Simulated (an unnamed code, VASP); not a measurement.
How long does r²SCAN take for TiPtF6?

The system is a crystal of composition TiPtF6. A relaxation of cell and atoms at the r²SCAN+rVV10 level (8 atoms, 6×6×4 k mesh) needed 3.5 min in the unnamed code, on 4 threads of an Intel Xeon Platinum 8259CL (Cascade Lake).

Starting cell: 8 atoms, space group Cm, edges of 3.912, 3.912 and 8.921 Å, angles of 90.1°, 90.1° and 90.8°, 17.06 Å³ per atom. Relaxation of cell and atoms, run with the unnamed code. Settings: plane waves to 500 eV with PAW; a 6×6×4 k mesh; no spin polarisation. r²SCAN+rVV10 took 3.5 min on 4 threads of an Intel Xeon Platinum 8259CL (Cascade Lake). Result: relaxed volume 14.68 Å³/atom, no gap.

The cell is the same as at the start above. Single point with forces and stress, computed with VASP 6.6.1. Settings: plane waves to 600 eV with PAW (F, Pt, Ti_sv); a 6×6×4 k mesh; no spin polarisation; PBEsol. Result: no gap, pressure 0.4 GPa, largest force 0.209 eV/Å.

The r²SCAN+rVV10 run was launched with:
    dft run input.yaml --threads 4 --pin off --max-ram 4608MiB --backend cpu --events-out ev --progress --plain --runs-dir out

Times are wall-clock times, each measured once on a shared host, where other jobs can slow it. The times of the unnamed code are those of a development build of December 2026. The results hold for the settings shown, and need not be converged.
